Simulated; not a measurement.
# What HF and r²SCAN cost for Al2H4S2F2

Al2H4S2F2 has 10 atoms, and is taken here as neutral and with spin multiplicity 1. A run at the r²SCAN-D4/def2-SVP level (120 basis functions) finished in 2.5 s, on 2 threads of an Arm Neoverse V2.

Neighbour distances include: Al–S 2.17 to 2.37 Å, Al–Al 2.78 Å, Al–F 1.64 to 1.65 Å, S–H 1.34 Å. Single points, run with an electronic-structure code. Hardware for each run: 2 threads of an Arm Neoverse V2.
- r²SCAN-D4 (def2-SVP, 120 functions; no search from other starts): 2.5 s; energy −1482.85148 hartree, HOMO–LUMO gap 5.40 eV
- HF (STO-3G, 50 functions): 0.22 s; energy −1462.96191 hartree

No ratio is drawn from the two times, since the runs differ in settings.

The r²SCAN-D4/def2-SVP run was launched with `dft run input.yaml --threads 2 --pin off --max-ram 5220MiB --events-out events.jsonl --progress --plain --runs-dir runs`.

Each time is the wall time of a single run on a shared host, where other jobs can slow it. The program was a development build of December 2026, and later builds may differ in speed. Unless noted, its times include a search for a lower state from other starts. The results hold for the settings shown, and need not be converged.
